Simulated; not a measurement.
# What PBE and PBE0 cost for C18H14O6S3

C18H14O6S3 (SMILES c1sc(-c2sc(-c3scc4c3OCCO4)c3c2OCCO3)c2c1OCCO2) has 41 atoms, and is taken here as neutral and with spin multiplicity 1. A run at the PBE0-D4/def2-TZVP level (939 basis functions) finished in 9.0 s, on one NVIDIA H100 GPU and 2 threads of an AMD EPYC 7R13 (Zen 3), building on an earlier run. Every run below took under ten seconds.

Neighbour distances: C–S 1.73 to 1.75 Å, C–O 1.36 to 1.43 Å, C–C 1.38 to 1.52 Å, C–H 1.09 to 1.11 Å. Single points, run with an electronic-structure code. Settings: def2-TZVP (939 functions); no search from other starts; density fitting; started from an earlier run. Each run used one NVIDIA H100 GPU and 2 threads of an AMD EPYC 7R13 (Zen 3).

| Method | Energy (hartree) | HOMO–LUMO gap (eV) | Dipole (D) | Wall time | Notes |
| --- | --- | --- | --- | --- | --- |
| PBE-D4 | −2338.89856 | 2.25 | – | 6.0 s |  |
| r²SCAN-D4 | −2340.00497 | 2.41 | 2.32 | 8.5 s | also forces |
| PBE0-D4 | −2339.01935 | 3.71 | 2.26 | 9.0 s | also forces |

No ratio to PBE-D4 is drawn for r²SCAN-D4 or PBE0-D4, since the runs differ in settings.

The PBE0-D4 run was launched with `dft run in.yaml --threads 2 --pin off --events-out ev --progress --plain --max-ram 32768MiB --backend cuda --devices 0, --max-vram 18GiB`.

Each time is the wall time of a single run on a shared host, where other jobs can slow it. Other jobs may have used the GPU too. The program was a development build of December 2026, and later builds may differ in speed. The results hold for the settings shown, and need not be converged.
